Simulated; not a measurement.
# CH4SiTe at 6 levels of theory: results, times and hardware

CH4SiTe has 7 atoms, and is taken here as neutral and with spin multiplicity 1. A run at the CCSD(T)/def2-TZVPP level (179 basis functions) took 31 s, on 2 threads of an Intel Xeon Platinum 8581C (Emerald Rapids). Every run below took under a minute.

Neighbour distances include: Si–Te 2.51 Å, Si–C 1.67 Å, Te–H 1.66 to 1.72 Å, Si–H 1.50 Å. Single points, run with an electronic-structure code. Settings: def2-TZVPP (179 functions); core potential. Each one ran with 2 threads of an Intel Xeon Platinum 8581C (Emerald Rapids).

| Method | Energy (hartree) | Correlation energy (hartree) | HOMO–LUMO gap (eV) | Wall time | Notes |
| --- | --- | --- | --- | --- | --- |
| PBE-D4 | −597.68066 | – | – | 1.2 s |  |
| r²SCAN-D4 | −597.93350 | – | – | 2.0 s |  |
| B3LYP-D4 | −598.00107 | – | – | 1.6 s |  |
| PBE0-D4 | −597.71888 | – | 4.49 | 1.7 s |  |
| ωB97M-V | −597.79239 | – | – | 4.3 s |  |
| CCSD(T) | −596.75905 | −0.81098 | – | 31 s | 10 frozen orbitals |

With matching settings and hardware, r²SCAN-D4 took about 1.7 times as long as PBE-D4, ωB97M-V about 3.6 times and CCSD(T) about 26 times.

The CCSD(T) run was launched with `dft run in.yaml --threads 2 --pin off --events-out ev --progress --plain --max-ram 4352MiB`.

Each time is the wall time of a single run on a host shared with other jobs, which makes it rough. The program was a development build of December 2026, and later builds may differ in speed. Unless noted, its times include a search for a lower state from other starts. The results hold for the settings shown, and need not be converged.
